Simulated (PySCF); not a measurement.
# What TPSS and M06-L cost for C5H7LuS2

C5H7LuS2 has 15 atoms, and is taken here as neutral and with spin multiplicity 1. A run at the M06-L level (174 basis functions) finished in 19 s in PySCF, on 4 threads of an Arm Neoverse V1, building on an earlier run. Every run below took under a minute.

Neighbour distances include: Lu–S 2.54 to 2.55 Å, Lu–C 2.58 Å, C–C 1.42 Å, S–H 1.35 Å. Single points with forces, computed with PySCF 2.14.0. Settings: Lu lcecp-1-SVP with ECP60, C def2-SVP, H def2-SVP, S def2-SVP (174 functions); density fitting; 14 f electrons in the core, outside the multiplicity; started from an earlier run. Each one ran with 4 threads of an Arm Neoverse V1.
- M06-L: 19 s; energy −1030.86798 hartree, HOMO–LUMO gap 4.12 eV, dipole 1.35 D
- TPSS: 19 s; energy −1030.96479 hartree, HOMO–LUMO gap 3.63 eV, dipole 1.62 D

No cost ratio is given, because of a start from an earlier run.

The M06-L run was launched with `OMP_NUM_THREADS=4 python run.py`.

Times are wall-clock times, each measured once on a host shared with other jobs, which makes it rough. Results belong to these settings; their convergence is not shown here.
